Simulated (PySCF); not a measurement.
The cost of calculations on C4H4BCl2S

C4H4BCl2S (SMILES Cl[BH-](Cl)c1ccsc1) has 12 atoms, and is taken here with a charge of −1 and with spin multiplicity 1. An NMR calculation at the PBE0/pcSseg-1 level (177 basis functions) finished in 15 s in PySCF, on 1 thread of an Arm Neoverse V2. Every run below took under a minute.

Neighbour distances include: B–Cl 1.90 to 1.92 Å, C–S 1.73 Å, C–C 1.37 to 1.44 Å, B–C 1.60 Å. NMR calculation, computed with PySCF 2.14.0 (with in-house routines). Settings: pcSseg-1 (177 functions); density fitting. PBE0 took 15 s on 1 thread of an Arm Neoverse V2. Result: mean C shielding 44.2 ppm, mean H shielding 25.03 ppm, HOMO–LUMO gap 6.17 eV.

The geometry is the same as above. Single point, computed with PySCF 2.14.0 (with in-house routines). Settings: ma-def2-SVP (176 functions); density fitting. ωB97X-D3(BJ) took 8.9 s on 1 thread of an Arm Neoverse V2. Result: energy −1498.03441 hartree, HOMO–LUMO gap 9.59 eV.

Each time is the wall time of a single run on a shared host, where other jobs can slow it. Results belong to these settings; their convergence is not shown here.
